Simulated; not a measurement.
Timings for C3H8GeO3: r²SCAN, CCSD(T) and more

C3H8GeO3 (SMILES [CH3][GeH]1[O]COC[O]1) has 15 atoms, and is taken here as neutral and with spin multiplicity 1. A run at the CCSD(T)/def2-SVP level (156 basis functions) needed 66 s, on 4 threads of an Arm Neoverse V1. Every run below took under five minutes.

Neighbour distances include: Ge–O 1.79 Å, Ge–C 1.92 Å, C–O 1.39 to 1.40 Å, Ge–H 1.54 Å. Single points, run with an electronic-structure code. Each one ran with 4 threads of an Arm Neoverse V1.

Method   Basis                       Energy (hartree)  Correlation energy (hartree)  Wall time  Notes
MP2      def2-TZVPP (346 functions)  −2419.86536       −1.46442                      11 s       15 frozen orbitals
CCSD(T)  def2-SVP (156 functions)    −2418.99165       −1.26659                      66 s       15 frozen orbitals

No cost ratio is given, since the runs differ in settings.

Another geometry was used too. Neighbour distances include: Ge–O 1.79 Å, Ge–C 1.98 Å, C–O 1.39 to 1.40 Å, Ge–H 1.50 Å. Single point, run with an electronic-structure code. Settings: def2-SVP (156 functions); no search from other starts. r²SCAN-D4 took 2.6 s on 4 threads of an Arm Neoverse V1. Result: energy −2421.12826 hartree.

The CCSD(T)/def2-SVP run was launched with:
    dft run input.yaml --threads 4 --pin off --max-ram 7830MiB --events-out events.jsonl --progress --plain --runs-dir runs

Each time is the wall time of a single run on a shared host, where other jobs can slow it. The program was a development build of December 2026, and later builds may differ in speed. Unless noted, its times include a search for a lower state from other starts. The results hold for the settings shown, and need not be converged.
